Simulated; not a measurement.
How long does PBE0 take for BNH5O?

BNH5O (SMILES [NH3+]BO) has 8 atoms, and is taken here with a charge of +1 and with spin multiplicity 3, which need not be its ground state. A run at the PBE0/def2-TZVPD level (159 basis functions) took 6.6 s, on 2 threads of an Arm Neoverse V2. Every run below took under ten seconds.

Neighbour distances include: B–O 1.31 Å, B–N 1.57 Å, O–H 0.97 Å, N–H 1.02 to 1.03 Å. Single point, computed with an electronic-structure code. Settings: def2-TZVPD (159 functions); unrestricted. PBE0 took 6.6 s on 2 threads of an Arm Neoverse V2. Result: energy −157.28282 hartree.

Another geometry was used too. Neighbour distances include: B–O 1.29 Å, B–N 1.56 Å, O–H 0.96 Å, N–H 1.02 to 1.03 Å. Single point, run with an electronic-structure code. Settings: def2-SVP (67 functions); unrestricted; no search from other starts. r²SCAN-D4 took 1.3 s on 2 threads of an Arm Neoverse V2. Result: energy −157.19655 hartree.

The PBE0/def2-TZVPD run was launched with:
    dft run input.yaml --threads 2 --pin off --max-ram 4350MiB --events-out events.jsonl --progress --plain --runs-dir runs

Times are wall-clock times, each measured once on a host shared with other jobs, which makes it rough. The times of the program are those of a development build of December 2026. Unless noted, its times include a search for a lower state from other starts. The results hold for the settings shown, and need not be converged.
